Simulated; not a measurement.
# What r²SCAN and CCSD(T) cost for CH7MgNSi

CH7MgNSi has 11 atoms, and is taken here as neutral and with spin multiplicity 1. A run at the CCSD(T)/def2-SVP level (99 basis functions) needed 7.2 s, on 2 threads of an Arm Neoverse V1. Every run below took under ten seconds.

Neighbour distances include: Mg–Si 2.87 Å, Si–N 1.84 Å, Si–C 1.82 Å, Mg–N 2.25 Å. Single points, computed with an electronic-structure code. Each run used 2 threads of an Arm Neoverse V1.

| Method | Basis | Energy (hartree) | Correlation energy (hartree) | Wall time | Notes |
| --- | --- | --- | --- | --- | --- |
| MP2 | def2-TZVPP (234 functions) | −585.74267 | −0.73339 | 4.8 s | 8 frozen orbitals |
| CCSD(T) | def2-SVP (99 functions) | −585.25225 | −0.52968 | 7.2 s | 8 frozen orbitals |

No ratio is drawn from the two times, since the runs differ in settings.

Another geometry was used too. Neighbour distances include: Mg–Si 2.76 Å, Si–N 1.81 Å, Si–C 1.85 Å, Mg–N 2.21 Å. Single point, run with an electronic-structure code. Settings: def2-SVP (99 functions); no search from other starts. r²SCAN-D4 took 2.1 s on 2 threads of an Arm Neoverse V1. Result: energy −586.31460 hartree.

The CCSD(T)/def2-SVP run was launched with `dft run input.yaml --threads 2 --pin off --max-ram 4350MiB --events-out events.jsonl --progress --plain --runs-dir runs`.

Times are wall-clock times, each measured once on a host shared with other jobs, which makes it rough. The program was a development build of December 2026, and later builds may differ in speed. Unless noted, its times include a search for a lower state from other starts. The results hold for the settings shown, and need not be converged.
